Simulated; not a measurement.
# What LDA and r²SCAN cost for Ni3Si

The system is a crystal of composition Ni3Si. A run at the r²SCAN level (4 atoms, 12×12×12 k mesh) needed 1.8 min, on 2 threads of an AMD EPYC 7R13 (Zen 3). Every run below took under five minutes.

Cell: 4 atoms, space group R-3m, edges of 7.806 Å, angles of 19.1°, 11.09 Å³ per atom. Single points with forces and stress, run with an electronic-structure code. Settings: a 12×12×12 k mesh; spin-polarised.

| Method | Basis | Gap (eV) | Pressure (GPa) | Largest force (eV/Å) | Net moment (μB) | Wall time | Hardware | Notes |
| --- | --- | --- | --- | --- | --- | --- | --- | --- |
| LDA | all-electron LAPW | none | −12.6 | 0.107 | 0.22 | 1.7 min | 4 threads, Arm Neoverse V2 | also bands on a path |
| PBEsol | all-electron LAPW | none | −6.3 | 0.060 | 0.48 | 87 s | 4 threads, Arm Neoverse V2 | also bands on a path |
| r²SCAN | PAW, 500 eV | none | −4.6 | 0.002 | 1.22 | 1.8 min | 2 threads, AMD EPYC 7R13 (Zen 3) | also fields on a grid |

No ratio to LDA is drawn for r²SCAN, since the runs differ in hardware and settings.

The r²SCAN run was launched with `dft run input.yaml --threads 2 --pin off --max-ram 5632MiB --backend cpu --events-out ev --progress --plain --runs-dir out`.

Times are wall-clock times, each measured once on a shared host, where other jobs can slow it. The times of the program are those of a development build of December 2026. With spin, its times can include a search for a lower state. Some runs may not have reached the lowest state. The results hold for the settings shown, and need not be converged.
